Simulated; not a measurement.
# How long does r²SCAN50 take for PtAu3?

PtAu3 has 4 atoms, and is taken here with a charge of −2 and with spin multiplicity 2. A run at the r²SCAN50-D3(BJ)-ATM/def2-TZVPD level (172 basis functions) took 75 s, on 2 threads of an AMD EPYC 7R43 (Zen 3).

Neighbour distances: Au–Au 2.79 Å, Pt–Au 2.56 to 2.62 Å. Single point with forces, run with an electronic-structure code. Settings: def2-TZVPD (172 functions); unrestricted; core potential. r²SCAN50-D3(BJ)-ATM took 75 s on 2 threads of an AMD EPYC 7R43 (Zen 3). Result: energy −526.35065 hartree.

Another geometry was used too. Neighbour distances: Au–Au 2.76 Å, Pt–Au 2.31 to 2.83 Å. The geometry need not be a minimum. Single point, computed with an electronic-structure code. Settings: def2-TZVPD (172 functions); unrestricted; no search from other starts; density fitting; core potential. CAM-B3LYP-D4 took 19 s on 2 threads of an AMD EPYC 7R43 (Zen 3). Result: energy −526.39740 hartree.

The r²SCAN50-D3(BJ)-ATM run was launched with `dft run in.yaml --threads 2 --pin off --events-out ev --progress --plain --max-ram 4352MiB`.

Each time is the wall time of a single run on a shared host, where other jobs can slow it. The times of the program are those of a development build of December 2026. Unless noted, its times include a search for a lower state from other starts. The results hold for the settings shown, and need not be converged.
